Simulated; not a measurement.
# How long does CCSD(T) take for CH6AlClSi?

CH6AlClSi (SMILES [SiH3][CH2][AlH][Cl]) has 10 atoms, and is taken here as neutral and with spin multiplicity 1. A run at the CCSD(T)/def2-TZVPP level (241 basis functions) needed 6.2 min, on 2 threads of an Intel Xeon Platinum 8259CL (Cascade Lake). Every run below took under ten minutes.

Neighbour distances include: Al–Cl 2.10 Å, Si–C 1.87 Å, Al–C 1.93 Å, Si–H 1.49 Å. Single points, computed with an electronic-structure code. Hardware for each run: 2 threads of an Intel Xeon Platinum 8259CL (Cascade Lake).

| Method | Basis | Energy (hartree) | Correlation energy (hartree) | HOMO–LUMO gap (eV) | Dipole (D) | Wall time | Notes |
| --- | --- | --- | --- | --- | --- | --- | --- |
| BLYP-D4 | def2-TZVPP (241 functions) | −1033.93504 | – | 4.89 | – | 5.5 s |  |
| revPBE-D4 | def2-TZVPP (241 functions) | −1033.76083 | – | 4.98 | – | 5.5 s |  |
| B97M-V | def2-TZVPP (241 functions) | −1033.71020 | – | 5.42 | – | 16 s |  |
| r²SCAN-D4 | def2-TZVPP (241 functions) | −1033.84653 | – | 5.50 | 1.80 | 11 s | also forces |
| HSE06-D4 | def2-TZVPP (241 functions) | −1033.49542 | – | 6.14 | – | 9.5 s |  |
| LC-ωPBE | def2-TZVPP (241 functions) | −1033.63303 | – | 11.64 | – | 7.0 s |  |
| PBE0-D4 | def2-TZVPP (241 functions) | −1033.51925 | – | 6.90 | – | 8.5 s |  |
| PBE-QIDH | def2-TZVPP (241 functions) | −1033.25372 | – | – | – | 14 s | 16 frozen orbitals |
| MP2 | def2-QZVPP (447 functions) | −1032.48669 | −0.61700 | – | – | 47 s | 16 frozen orbitals |
| RPA@PBE | def2-TZVPP (241 functions) | −1032.81405 | −1.02643 | – | – | 9.0 s | 16 frozen orbitals |
| CCSD(T) | def2-TZVPP (241 functions) | −1032.49241 | −0.65358 | – | – | 6.2 min | 16 frozen orbitals |

At the same numerical settings on the same kind of machine, PBE-QIDH/def2-TZVPP took about 2.5 times as long as BLYP-D4/def2-TZVPP, RPA@PBE/def2-TZVPP about 1.6 times and CCSD(T)/def2-TZVPP about 68 times. No ratio to BLYP-D4/def2-TZVPP is drawn for r²SCAN-D4/def2-TZVPP or MP2/def2-QZVPP, since the runs differ in settings.

The CCSD(T)/def2-TZVPP run was launched with `dft run in.yaml --threads 2 --pin off --events-out ev --progress --plain --max-ram 4352MiB`.

Each time is the wall time of a single run on a shared host, where other jobs can slow it. The times of the program are those of a development build of December 2026. Unless noted, its times include a search for a lower state from other starts. Results belong to these settings; their convergence is not shown here.
